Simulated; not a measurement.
How long does CCSD(T) take for LiAsH2?

LiAsH2 has 4 atoms, and is taken here as neutral and with spin multiplicity 5, which need not be its ground state. A run at the CCSD(T)/def2-QZVPP level (184 basis functions) needed 9.5 min, on 1 thread of an Arm Neoverse V2. Every run below took under ten minutes.

Neighbour distances: As–H 1.52 to 1.53 Å. No bond of normal length joins AsH2 and Li, which come within 3.37 Å. Single points, computed with an electronic-structure code. Settings: def2-QZVPP (184 functions). Each run used 1 thread of an Arm Neoverse V2.

Method   Energy (hartree)  Correlation energy (hartree)  Wall time  Notes
BLYP     −2244.39723       –                             34 s       unrestricted
PBE      −2243.99654       –                             34 s       unrestricted
B97M-V   −2243.96446       –                             2.0 min    unrestricted
r²SCAN   −2244.34361       –                             63 s       unrestricted
HF       −2242.62006       –                             21 s       unrestricted
B3LYP    −2244.40470       –                             19 s       unrestricted
PBE0     −2244.06399       –                             13 s       unrestricted
ωB97M-V  −2244.19966       –                             65 s       unrestricted
B2PLYP   −2243.91653       –                             29 s       15 frozen orbitals; unrestricted
CCSD(T)  −2242.76672       −0.15246                      9.5 min    15 frozen orbitals; restricted open-shell

No ratio to PBE is drawn for the higher levels, because of different settings or searches for a lower state.

The CCSD(T) run was launched with:
    dft run in.yaml --threads 1 --pin off --events-out ev --progress --plain --max-ram 2393MiB

Times are wall-clock times, each measured once on a shared host, where other jobs can slow it. The times of the program are those of a development build of December 2026. Unless noted, its times include a search for a lower state from other starts. The results hold for the settings shown, and need not be converged.
